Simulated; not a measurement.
# What PBE and HSE06 cost for InSi11N16H

The system is a supercell of composition InSi11N16H. A run at the HSE06 level (29 atoms, 1×1×1 shifted k mesh) needed 6.7 s, on 8 threads of an Intel Xeon 6975P-C (Granite Rapids), building on an earlier run. Every run below took under ten seconds.

Cell: 29 atoms, edges of 7.663, 7.663 and 5.852 Å, angles of 90°, 90° and 120°, 10.26 Å³ per atom. Single points with forces, computed with an electronic-structure code. Settings: a 1×1×1 shifted k mesh; no spin polarisation. Each one ran with 8 threads of an Intel Xeon 6975P-C (Granite Rapids).

| Method | Basis | Gap (eV) | Largest force (eV/Å) | Wall time | Notes |
| --- | --- | --- | --- | --- | --- |
| PBE | PAW (an earlier set), 550 eV | 5.15 | 0.026 | 1.4 s |  |
| r²SCAN | PAW (an earlier set), 500 eV | 5.72 | 0.416 | 1.8 s |  |
| HSE06 | PAW (an earlier set), 420 eV | 6.66 | 0.434 | 6.7 s | started from an earlier run; also populations and analysis of states |

No ratio to PBE is drawn for r²SCAN or HSE06, since the runs differ in settings.

The HSE06 run was launched with `dft run input.yaml --threads 8 --pin off --max-ram 18841MiB --backend cpu --events-out ev --progress --plain --runs-dir out`.

Times are wall-clock times, each measured once on a host shared with other jobs, which makes it rough. The times of the program are those of a development build of December 2026. Gaps lie between the cell's highest filled and lowest empty level on the k mesh. The 1×1×1 mesh is coarse, and a denser one would cost more. Results belong to these settings; their convergence is not shown here.
